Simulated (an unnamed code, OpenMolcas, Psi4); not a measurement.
How long does CCSD(T) take for AlGeH4Cl?

AlGeH4Cl (SMILES [Cl][AlH][GeH3]) has 7 atoms, and is taken here as neutral and with spin multiplicity 3, which need not be its ground state. A run at the CCSD(T)/def2-SVP level (88 basis functions) finished in 37 s in the unnamed code, on 1 thread of an Intel Xeon 6975P-C (Granite Rapids).

Neighbour distances: Al–Ge 2.47 Å, Al–Cl 2.10 Å, Ge–H 1.54 Å, Al–H 1.58 Å. Single points, computed with the unnamed code. Settings: def2-SVP (88 functions); unrestricted. Hardware for each run: 1 thread of an Intel Xeon 6975P-C (Granite Rapids).

Method   Energy (hartree)  Correlation energy (hartree)  Wall time  Notes
PBE      −2780.81770       –                             7.2 s
SVWN5    −2775.74461       –                             3.9 s
r²SCAN   −2781.40965       –                             16 s
HF       −2778.54182       –                             3.3 s
B3LYP    −2781.54639       –                             9.0 s
PBE0     −2780.93377       –                             9.3 s
ωB97M-V  −2781.28312       –                             65 s
B2PLYP   −2780.80126       –                             11 s       19 frozen orbitals
MP2      −2778.96033       −0.41851                      4.2 s      19 frozen orbitals
RPA@PBE  −2779.22303       −0.73620                      13 s       19 frozen orbitals
CCSD(T)  −2779.01183       −0.47000                      37 s       19 frozen orbitals

No ratio to PBE is drawn for the higher levels, because of different settings or searches for a lower state. MP2 gives 89 % of the correlation energy of CCSD(T).

The geometry is the same as above. Single points, computed with Psi4 1.11. Settings: def2-SVP (88 functions); unrestricted.

Method      Energy (hartree)  Correlation energy (hartree)  Dipole (D)  Hardware                                             Notes
revPBE      −2781.17178       –                             2.29        1 thread, Intel Xeon Platinum 8259CL (Cascade Lake)  also forces
TPSS        −2781.49598       –                             2.34        1 thread, Intel Xeon Platinum 8259CL (Cascade Lake)  also forces
HF          −2778.54182       –                             4.24        1 thread, Intel Xeon Platinum 8259CL (Cascade Lake)  also forces
PBE0        −2780.93377       –                             2.91        1 thread, Intel Xeon Platinum 8259CL (Cascade Lake)  also forces
DSD-PBEP86  −2779.99724       –                             –           1 thread, Intel Xeon Platinum 8259CL (Cascade Lake)  19 frozen orbitals; density fitting for correlation
MP2         −2778.96033       −0.41851                      –           1 thread, Intel Xeon Platinum 8259CL (Cascade Lake)  19 frozen orbitals
MP3         −2778.98354       −0.44171                      –           1 thread, Intel Xeon Platinum 8259CL (Cascade Lake)  19 frozen orbitals
CCSD(T)     −2779.01183       −0.47000                      –           1 thread, AMD EPYC 7R43 (Zen 3)                      19 frozen orbitals

MP2 gives 89 % of the correlation energy of CCSD(T).

The geometry is the same as above. Single points, run with OpenMolcas 26.06. Settings: def2-SVP (88 functions). Hardware for each run: 1 thread of an Arm Neoverse V1.

Method   Energy (hartree)  Dipole (D)  Notes
PBE      −2780.81769       2.22        unrestricted
r²SCAN   −2781.40954       2.67        unrestricted
HF       −2778.54182       4.24        unrestricted
PBE0     −2780.93376       2.91        unrestricted
CCSD(T)  −2779.01183       –           19 frozen orbitals; restricted open-shell

The CCSD(T) (unnamed code) run was launched with:
    dft run molecule.yaml --threads 1 --pin off --max-ram 3480MiB --events-out events.jsonl --progress --plain --runs-dir runs

Each time is the wall time of a single run on a shared host, where other jobs can slow it. The unnamed code was a development build of December 2026, and later builds may differ in speed. Unless noted, its times include a search for a lower state from other starts. Results belong to these settings; their convergence is not shown here.
